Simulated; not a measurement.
How long does CCSD(T) take for Si4H13O2Cl?

Si4H13O2Cl has 20 atoms, and is taken here as neutral and with spin multiplicity 1. A run at the CCSD(T)/def2-TZVPP level (454 basis functions) finished in 15 s, on one NVIDIA H100 GPU and 4 threads of an AMD EPYC 7R13 (Zen 3).

Neighbour distances include: Si–Si 2.34 to 2.35 Å, Si–O 1.68 Å, Cl–H 1.34 Å, Si–H 1.49 Å. No bond of normal length joins Si4H10O, HCl and H2O, which come within 1.64 Å. The geometry need not be a minimum. Single points, computed with an electronic-structure code.

Method     Basis                       Energy (hartree)  Correlation energy (hartree)  HOMO–LUMO gap (eV)  Wall time  Hardware                                            Notes
BLYP-D4    def2-TZVPP (454 functions)  −1776.58441       –                             –                   2.2 s      1 × NVIDIA H100 + 4 threads, AMD EPYC 7R13 (Zen 3)
PBE-D4     def2-TZVPP (454 functions)  −1775.66362       –                             –                   2.1 s      1 × NVIDIA H100 + 4 threads, AMD EPYC 7R13 (Zen 3)
B97M-V     def2-TZVPP (454 functions)  −1776.15321       –                             –                   3.0 s      1 × NVIDIA H100 + 4 threads, AMD EPYC 7R13 (Zen 3)
r²SCAN-D4  def2-TZVPP (454 functions)  −1776.40347       –                             –                   2.4 s      1 × NVIDIA H100 + 4 threads, AMD EPYC 7R13 (Zen 3)
HF         STO-3G (68 functions)       −1752.24710       –                             –                   0.40 s     4 threads, AMD EPYC 7R13 (Zen 3)
B3LYP-D4   def2-TZVPP (454 functions)  −1776.75701       –                             –                   1.8 s      1 × NVIDIA H100 + 4 threads, AMD EPYC 7R13 (Zen 3)
PBE0-D4    def2-TZVPP (454 functions)  −1775.82103       –                             6.49                2.2 s      1 × NVIDIA H100 + 4 threads, AMD EPYC 7R13 (Zen 3)
ωB97M-V    def2-TZVPP (454 functions)  −1776.41794       –                             –                   2.9 s      1 × NVIDIA H100 + 4 threads, AMD EPYC 7R13 (Zen 3)
PBE-QIDH   def2-TZVPP (454 functions)  −1775.36087       –                             –                   3.7 s      1 × NVIDIA H100 + 4 threads, AMD EPYC 7R13 (Zen 3)  27 frozen orbitals
MP2        def2-QZVPP (854 functions)  −1774.07756       −1.33029                      –                   5.5 s      1 × NVIDIA H100 + 4 threads, AMD EPYC 7R13 (Zen 3)  27 frozen orbitals
RPA@PBE    def2-TZVPP (454 functions)  −1774.73854       −2.15505                      –                   3.5 s      1 × NVIDIA H100 + 4 threads, AMD EPYC 7R13 (Zen 3)  27 frozen orbitals
CCSD(T)    def2-TZVPP (454 functions)  −1774.07615       −1.38444                      –                   15 s       1 × NVIDIA H100 + 4 threads, AMD EPYC 7R13 (Zen 3)  27 frozen orbitals

No ratio to PBE-D4/def2-TZVPP is drawn for the higher levels, because of different settings or a GPU on a shared host.

The CCSD(T)/def2-TZVPP run was launched with:
    dft run in.yaml --threads 4 --pin off --events-out ev --progress --plain --max-ram 46080MiB --backend cuda --devices 0, --max-vram 37GiB

Each time is the wall time of a single run on a shared host, where other jobs can slow it. Other jobs may have used the GPU too. The times of the program are those of a development build of December 2026. Unless noted, its times include a search for a lower state from other starts. Results belong to these settings; their convergence is not shown here.
